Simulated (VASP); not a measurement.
# What PBE and r²SCAN cost for Ni8Si6As

The system is a supercell of composition Ni8Si6As. A run at the r²SCAN level (15 atoms, 4×4×4 k mesh) needed 55 min in VASP, with 1 MPI rank on an AMD EPYC (Zen 5).

Cell: 15 atoms, edges of 6.549, 7.599 and 6.160 Å, angles of 55.7°, 73.4° and 51°, 13.03 Å³ per atom. Single points with forces and stress, run with VASP 6.6.1. Settings: no spin polarisation. Each run used 1 MPI rank on an AMD EPYC (Zen 5).

| Method | Basis | k mesh | Gap (eV) | Pressure (GPa) | Largest force (eV/Å) | Wall time | Notes |
| --- | --- | --- | --- | --- | --- | --- | --- |
| PBE | PAW (As, Ni, Si), 520 eV | 7×7×7 | none | −0.7 | 0.059 | 62 min |  |
| r²SCAN | PAW (As, Ni, Si), 580 eV | 4×4×4 | none | −5.3 | 0.250 | 55 min | also fields on a grid |

No ratio is drawn from the two times, since the runs differ in settings. The time of r²SCAN includes a first step with PBE, which took 15 min.

Each step of the r²SCAN run was launched with `mpirun -np 1 vasp_std > vasp.out`.

Times are wall-clock times, each measured once on a host shared with other jobs, which makes it rough. Results belong to these settings; their convergence is not shown here.
